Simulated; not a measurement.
# The cost of calculations on C14H31ClSi

C14H31ClSi (SMILES CCCCCCCCCCCC[Si](C)(C)Cl) has 47 atoms, and is taken here as neutral and with spin multiplicity 3, which need not be its ground state. A run at the PBE0-D4/def2-TZVP level (694 basis functions) needed 17 s, on one NVIDIA H100 GPU and 2 threads of an AMD EPYC 7R13 (Zen 3). Every run below took under a minute.

Neighbour distances: Si–Cl 2.11 Å, Si–C 1.88 to 1.89 Å, C–C 1.53 to 1.54 Å, C–H 1.11 to 1.12 Å. Single points, computed with an electronic-structure code. Settings: def2-TZVP (694 functions); unrestricted; no search from other starts; density fitting. Hardware for each run: one NVIDIA H100 GPU and 2 threads of an AMD EPYC 7R13 (Zen 3).
- PBE-D4 (started from an earlier run): 16 s; energy −1300.83091 hartree
- PBE0-D4: 17 s; energy −1300.97877 hartree

No ratio is drawn from the two times, since the runs differ in settings.

The PBE0-D4 run was launched with `dft run in.yaml --threads 2 --pin off --events-out ev --progress --plain --max-ram 32768MiB --backend cuda --devices 0, --max-vram 18GiB`.

Times are wall-clock times, each measured once on a shared host, where other jobs can slow it. Other jobs may have used the GPU too. The times of the program are those of a development build of December 2026. The results hold for the settings shown, and need not be converged.
